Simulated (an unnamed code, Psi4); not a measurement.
# The cost of calculations on BH2I

BH2I has 4 atoms, and is taken here with a charge of −1 and with spin multiplicity 2. A run at the full CI/STO-3G level (34 basis functions) needed 3.3 s in the unnamed code, on 1 thread of an Arm Neoverse V1.

Neighbour distances: B–I 2.08 Å, B–H 1.17 Å. Single points, run with the unnamed code. Settings: STO-3G (34 functions); unrestricted. Hardware for each run: 1 thread of an Arm Neoverse V1.

| Method | Energy (hartree) | Correlation energy (hartree) | Wall time | Notes |
| --- | --- | --- | --- | --- |
| PBE | −6877.75881 | – | 2.6 s |  |
| SVWN5 | −6872.00415 | – | 1.5 s |  |
| r²SCAN | −6878.61643 | – | 8.4 s |  |
| HF | −6876.07557 | – | 0.44 s |  |
| B3LYP | −6878.45248 | – | 2.8 s |  |
| PBE0 | −6878.12974 | – | 2.7 s |  |
| ωB97M-V | −6878.53880 | – | 32 s |  |
| B2PLYP | −6877.87660 | – | 3.3 s | 19 frozen orbitals |
| MP2 | −6876.10687 | −0.03130 | 0.47 s | 19 frozen orbitals |
| RPA@PBE | −6876.14927 | −0.07771 | 3.3 s | 19 frozen orbitals |
| CCSD(T) | −6876.12188 | −0.04631 | 0.69 s | 19 frozen orbitals |
| CCSDT | −6876.12198 | −0.04641 | 1.5 s | 19 frozen orbitals |
| CCSDT(Q) | −6876.12197 | −0.04640 | 2.3 s | 19 frozen orbitals |
| full CI | −6876.12192 | – | 3.3 s | 19 frozen orbitals |

No ratio to PBE is drawn for the higher levels, because of different settings or searches for a lower state.

The geometry is the same as above. Single points, run with Psi4 1.11. Settings: def2-SVPD (71 functions); unrestricted; core potential. Each run used 1 thread of an Intel Xeon Platinum 8375C (Ice Lake).

| Method | Energy (hartree) | Correlation energy (hartree) | Notes |
| --- | --- | --- | --- |
| ωB97M-V | −323.69272 | – |  |
| DSD-PBEP86 | −323.18010 | – | 5 frozen orbitals; density fitting for correlation |
| MP3 | −322.72249 | −0.25231 | 5 frozen orbitals |

No ratio to ωB97M-V is drawn for DSD-PBEP86 or MP3, since the runs differ in settings. The highest filled level lies above zero in at least one run, where the extra charge is then held only by the finite basis.

The full CI/STO-3G run was launched with `dft run input.yaml --threads 1 --pin off --max-ram 2610MiB --events-out events.jsonl --progress --plain --runs-dir runs`.

Times are wall-clock times, each measured once on a host shared with other jobs, which makes it rough. The unnamed code was a development build of December 2026, and later builds may differ in speed. Unless noted, its times include a search for a lower state from other starts. Results belong to these settings; their convergence is not shown here.
